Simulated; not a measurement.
The cost of calculations on Zn32Se33

The system is a supercell of composition Zn32Se33 with a charge of +1 per cell. A run at the HSE06 level (65 atoms, 1×1×1 shifted k mesh) needed 88 s, on one NVIDIA H100 GPU and 11 threads of an AMD EPYC 7R13 (Zen 3). Every run below took under five minutes.

Cell: 65 atoms, edges of 11.267 Å, angles of 90°, 22.00 Å³ per atom. Single point with forces, populations and analysis of states, run with an electronic-structure code. Settings: plane waves to 420 eV with PAW; a 1×1×1 shifted k mesh; spin-polarised; symmetry off. HSE06 took 88 s on one NVIDIA H100 GPU and 11 threads of an AMD EPYC 7R13 (Zen 3). Result: largest force 0.579 eV/Å.

At one k point in this cell, the results of HSE06 may be off. The forces show that the atoms are well away from equilibrium.

Starting cell: 65 atoms, edges of 11.267 Å, angles of 90°, 22.00 Å³ per atom. Its atoms' positions may differ from those above. Relaxation of the atoms, run with an electronic-structure code. Further output: populations. Settings: plane waves to 420 eV with PAW; a 1×1×1 shifted k mesh; spin-polarised; symmetry off. PBEsol took 18 s on one NVIDIA GB200 GPU and 8 threads of an Arm Neoverse V2. Result: gap 0.25 eV, net moment 1.00 μB.

The HSE06 run was launched with:
    dft run in.yaml --threads 11 --pin off --max-ram 102600MiB --runs-dir r --events-out ev --progress --plain --backend cuda --devices 0, --max-vram 75GiB

Each time is the wall time of a single run on a host shared with other jobs, which makes it rough. Other jobs may have used the GPU too. The program was a development build of December 2026, and later builds may differ in speed. With spin, its times can include a search for a lower state. Gaps lie between the cell's highest filled and lowest empty level on the k mesh. The results hold for the settings shown, and need not be converged.
